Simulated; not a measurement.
# Timings for InF3: PBE and r²SCAN

The system is a crystal of composition InF3. A relaxation of cell and atoms at the r²SCAN level (4 atoms, 4×4×4 k mesh) finished in 18 s, on 1 thread of a virtual AMD Turin (Zen 5). Every run below took under a minute.

Starting cell: 4 atoms, space group Fm-3m, edges of 4.705 Å, angles of 60°, 18.42 Å³ per atom. Relaxations of cell and atoms, run with an electronic-structure code. Settings: a 4×4×4 k mesh; no spin polarisation.

| Method | Basis | Relaxed volume (Å³/atom) | Gap (eV) | Wall time | Hardware |
| --- | --- | --- | --- | --- | --- |
| PBE | PAW, 420 eV | 10.31 | 0.25 | 9.3 s | 1 thread, Arm Neoverse V1 |
| r²SCAN | PAW, 500 eV | 9.76 | 1.35 | 18 s | 1 thread, virtual AMD Turin (Zen 5) |

No ratio is drawn from the two times, since the runs differ in hardware and settings.

The r²SCAN run was launched with `dft run input.yaml --threads 1 --pin off --max-ram 3072MiB --backend cpu --events-out ev --progress --plain --runs-dir out`.

Each time is the wall time of a single run on a shared host, where other jobs can slow it. The program was a development build of December 2026, and later builds may differ in speed. Gaps are read on the k mesh, which can miss the band edges. Results belong to these settings; their convergence is not shown here.
